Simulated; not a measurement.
# Timings for Cd3Al: PBEsol and r²SCAN

The system is a crystal of composition Cd3Al. A relaxation of cell and atoms at the r²SCAN level (4 atoms, 6×6×6 k mesh) took 26 s, on 1 thread of a virtual AMD Turin (Zen 5).

Starting cell: 4 atoms, space group Pm-3m, edges of 3.811 Å, angles of 90°, 13.84 Å³ per atom. Relaxation of cell and atoms, computed with an electronic-structure code. Settings: plane waves to 500 eV with PAW; a 6×6×6 k mesh; no spin polarisation. r²SCAN took 26 s on 1 thread of a virtual AMD Turin (Zen 5). Result: relaxed volume 20.69 Å³/atom, no gap.

Starting cell: 4 atoms, space group Pm-3m, edges of 4.315 Å, angles of 90°, 20.08 Å³ per atom. Relaxation of cell and atoms, computed with an electronic-structure code. Settings: plane waves to 420 eV with PAW; a 10×10×10 k mesh; no spin polarisation. PBEsol took 35 s on 1 thread of an Intel Xeon Platinum 8259CL (Cascade Lake). Result: relaxed volume 20.16 Å³/atom, no gap.

The r²SCAN run was launched with `dft run input.yaml --threads 1 --pin off --max-ram 2560MiB --backend cpu --events-out ev --progress --plain --runs-dir out`.

Each time is the wall time of a single run on a host shared with other jobs, which makes it rough. The program was a development build of December 2026, and later builds may differ in speed. Results belong to these settings; their convergence is not shown here.
